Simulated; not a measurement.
GeSiAsH5 at 2 levels of theory: results, times and hardware

GeSiAsH5 (SMILES [GeH2]=[SiH][AsH2]) has 8 atoms, and is taken here as neutral and with spin multiplicity 1. A run at the r²SCAN-D4/def2-SVP level (107 basis functions) took 1.0 s, on 2 threads of an Intel Xeon 6975P-C (Granite Rapids). Every run below took under ten seconds.

Neighbour distances include: Si–As 2.36 Å, Ge–Si 2.38 Å, As–H 1.50 to 1.51 Å, Ge–H 1.60 to 1.64 Å. Single points, run with an electronic-structure code. Hardware for each run: 2 threads of an Intel Xeon 6975P-C (Granite Rapids).

Method     Basis                     Energy (hartree)  HOMO–LUMO gap (eV)  Wall time  Notes
r²SCAN-D4  def2-SVP (107 functions)  −4604.64671       2.40                1.0 s      no search from other starts
HF         STO-3G (50 functions)     −4549.44133       –                   0.20 s

No cost ratio is given, since the runs differ in settings.

The r²SCAN-D4/def2-SVP run was launched with:
    dft run input.yaml --threads 2 --pin off --max-ram 4350MiB --events-out events.jsonl --progress --plain --runs-dir runs

Times are wall-clock times, each measured once on a host shared with other jobs, which makes it rough. The program was a development build of December 2026, and later builds may differ in speed. Unless noted, its times include a search for a lower state from other starts. Results belong to these settings; their convergence is not shown here.
